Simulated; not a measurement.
# What PBE and MP2 cost for CH5FOSn

CH5FOSn has 9 atoms, and is taken here with a charge of −1 and with spin multiplicity 2. A run at the MP2/def2-SVP level (93 basis functions) needed 2.0 s, on 1 thread of an Intel Xeon Platinum 8488C (Sapphire Rapids).

Neighbour distances include: Sn–F 2.07 Å, Sn–O 2.14 Å, Sn–C 2.21 Å, Sn–H 1.77 Å. Single points, run with an electronic-structure code. Settings: def2-SVP (93 functions); unrestricted; core potential. Hardware for each run: 1 thread of an Intel Xeon Platinum 8488C (Sapphire Rapids).

| Method | Energy (hartree) | Correlation energy (hartree) | Wall time | Notes |
| --- | --- | --- | --- | --- |
| PBE | −430.09877 | – | 2.5 s |  |
| HF | −428.26057 | – | 1.8 s |  |
| B3LYP | −430.41224 | – | 4.2 s |  |
| MP2 | −428.90566 | −0.64509 | 2.0 s | 7 frozen orbitals |

No ratio to PBE is drawn for B3LYP or MP2, because of searches for a lower state.

The MP2 run was launched with `dft run job.yaml --threads 1 --pin off --max-ram 3480MiB --events-out events.jsonl --progress --plain --runs-dir runs`.

Each time is the wall time of a single run on a host shared with other jobs, which makes it rough. The times of the program are those of a development build of December 2026. Unless noted, its times include a search for a lower state from other starts. The results hold for the settings shown, and need not be converged.
